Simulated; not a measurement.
# The cost of calculations on Li11TiAs5

The system is a crystal of composition Li11TiAs5. A run at the r²SCAN level (17 atoms, 7×7×3 k mesh) needed 5.7 min, on 1 thread of an Arm Neoverse V1. Every run below took under ten minutes.

Cell: 17 atoms, space group Cm, edges of 7.422, 7.422 and 10.602 Å, angles of 116.6°, 116.6° and 33.3°, 16.66 Å³ per atom. Single points with forces, stress, populations and field gradients, run with an electronic-structure code. Settings: a 7×7×3 k mesh; no spin polarisation. Each one ran with 1 thread of an Arm Neoverse V1.
- PBE (plane waves to 420 eV with PAW): 2.9 min; gap 0.36 eV, pressure −0.2 GPa, largest force 0.058 eV/Å
- r²SCAN (plane waves to 500 eV with PAW): 5.7 min; gap 0.51 eV, pressure −0.7 GPa, largest force 0.215 eV/Å

No ratio is drawn from the two times, since the runs differ in settings.

The r²SCAN run was launched with `dft run input.yaml --threads 1 --pin off --max-ram 2560MiB --backend cpu --events-out ev --progress --plain --runs-dir out`.

Times are wall-clock times, each measured once on a host shared with other jobs, which makes it rough. The program was a development build of December 2026, and later builds may differ in speed. Gaps are read on the k mesh, which can miss the band edges. The results hold for the settings shown, and need not be converged.
